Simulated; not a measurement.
The cost of calculations on W3O9

W3O9 has 12 atoms, and is taken here with a charge of −1 and with spin multiplicity 2. A run at the MP2/def2-SVPD level (312 basis functions) took 3.8 min, on 4 threads of an Arm Neoverse N1, building on an earlier run. Every run below took under ten minutes.

Neighbour distances: W–W 2.87 to 3.18 Å, W–O 1.72 to 2.01 Å, O–O 1.49 Å. Single points, computed with an electronic-structure code. Settings: unrestricted; no search from other starts; core potential; started from an earlier run. Each one ran with 4 threads of an Arm Neoverse N1.

Method     Basis                      Energy (hartree)  Correlation energy (hartree)  Wall time  Notes
PBE-D4     def2-SVPD (312 functions)  −877.68658        –                             43 s
r²SCAN-D4  def2-SVP (222 functions)   −877.91340        –                             2.5 min
B3LYP-D4   def2-SVP (222 functions)   −878.16303        –                             43 s
PBE0-D4    def2-SVPD (312 functions)  −877.39593        –                             5.6 min
MP2        def2-SVPD (312 functions)  −875.47836        −2.96826                      3.8 min    9 frozen orbitals

No ratio to PBE-D4/def2-SVPD is drawn for the higher levels, because of different settings or a start from an earlier run. ⟨S²⟩ of the unrestricted determinant reaches 0.93, against 0.75 for a pure spin state.

The MP2/def2-SVPD run was launched with:
    dft run in.yaml --threads 4 --pin off --events-out ev --progress --plain --max-ram 6963MiB

Times are wall-clock times, each measured once on a shared host, where other jobs can slow it. The program was a development build of December 2026, and later builds may differ in speed. Results belong to these settings; their convergence is not shown here.
